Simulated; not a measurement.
# C2H6FInS at 3 levels of theory: results, times and hardware

C2H6FInS has 11 atoms, and is taken here with a charge of +1 and with spin multiplicity 2. A run at the revPBE0/def2-mTZVP level (133 basis functions) took 17 s, on 4 threads of an Arm Neoverse V2.

Neighbour distances include: In–C 2.19 Å, C–S 1.78 to 1.80 Å, C–F 1.39 Å, In–H 1.72 Å. Single points, run with an electronic-structure code. Each run used 4 threads of an Arm Neoverse V2.

| Method | Basis | Energy (hartree) | Wall time | Notes |
| --- | --- | --- | --- | --- |
| r²SCAN | def2-TZVPD (270 functions) | −767.67966 | 23 s | unrestricted; core potential; also forces |
| revPBE0 | def2-mTZVP (133 functions) | −767.58402 | 17 s | restricted open-shell; core potential; also forces |
| PBE0-DH | STO-3G (57 functions) | −6255.03930 | 1.9 s | 26 frozen orbitals; unrestricted |

No ratio to r²SCAN/def2-TZVPD is drawn for revPBE0/def2-mTZVP or PBE0-DH/STO-3G, since the runs differ in settings.

The revPBE0/def2-mTZVP run was launched with `dft run in.yaml --threads 4 --pin off --events-out ev --progress --plain --max-ram 10444MiB`.

Each time is the wall time of a single run on a host shared with other jobs, which makes it rough. The program was a development build of December 2026, and later builds may differ in speed. Unless noted, its times include a search for a lower state from other starts. The results hold for the settings shown, and need not be converged.
